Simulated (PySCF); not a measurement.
# C9H11F at 2 levels of theory: results, times and hardware

C9H11F (SMILES CC(F)Cc1ccccc1) has 21 atoms, and is taken here as neutral and with spin multiplicity 1. An NMR calculation at the PBE0/pcSseg-1 level (225 basis functions) took 37 s in PySCF, on 1 thread of an Arm Neoverse V2. Every run below took under a minute.

Neighbour distances: C–F 1.39 Å, C–C 1.39 to 1.52 Å, C–H 1.09 to 1.11 Å. NMR calculations, run with PySCF 2.14.0 (with in-house routines). Settings: pcSseg-1 (225 functions); density fitting. Each run used 1 thread of an Arm Neoverse V2.
- PBE0 (continuum solvent, dichloromethane): 37 s; mean C shielding 75.8 ppm, mean H shielding 26.52 ppm, HOMO–LUMO gap 6.87 eV
- ωB97X-D (continuum solvent, chloroform): 45 s; mean C shielding 75.2 ppm, mean H shielding 26.67 ppm, HOMO–LUMO gap 10.36 eV

No cost ratio is given, since the runs differ in settings.

Times are wall-clock times, each measured once on a shared host, where other jobs can slow it. Results belong to these settings; their convergence is not shown here.
